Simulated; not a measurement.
# C4H3BrOSe at 3 levels of theory: results, times and hardware

C4H3BrOSe (SMILES Oc1ccc(Br)[se]1) has 10 atoms, and is taken here as neutral and with spin multiplicity 1. A run at the CCSD(T)/def2-SVP level (149 basis functions) needed 89 s, on 2 threads of an Arm Neoverse V1. Every run below took under five minutes.

Neighbour distances include: C–Br 1.86 Å, C–Se 1.87 to 1.89 Å, C–O 1.34 Å, C–C 1.36 to 1.43 Å. Single points, run with an electronic-structure code. Each run used 2 threads of an Arm Neoverse V1.

| Method | Basis | Energy (hartree) | Correlation energy (hartree) | Wall time | Notes |
| --- | --- | --- | --- | --- | --- |
| MP2 | def2-TZVPP (293 functions) | −5201.79787 | −1.41820 | 20 s | 23 frozen orbitals |
| CCSD(T) | def2-SVP (149 functions) | −5200.73256 | −1.23277 | 89 s | 23 frozen orbitals |

No cost ratio is given, since the runs differ in settings.

Another geometry was used too. Neighbour distances include: C–Br 1.88 Å, C–Se 1.88 to 1.89 Å, C–O 1.35 Å, C–C 1.35 to 1.42 Å. Single point, computed with an electronic-structure code. Settings: def2-SVP (149 functions); no search from other starts. r²SCAN-D4 took 4.2 s on 2 threads of an Arm Neoverse V1. Result: energy −5204.21984 hartree, HOMO–LUMO gap 3.75 eV.

The CCSD(T)/def2-SVP run was launched with `dft run input.yaml --threads 2 --pin off --max-ram 5220MiB --events-out events.jsonl --progress --plain --runs-dir runs`.

Times are wall-clock times, each measured once on a shared host, where other jobs can slow it. The times of the program are those of a development build of December 2026. Unless noted, its times include a search for a lower state from other starts. The results hold for the settings shown, and need not be converged.
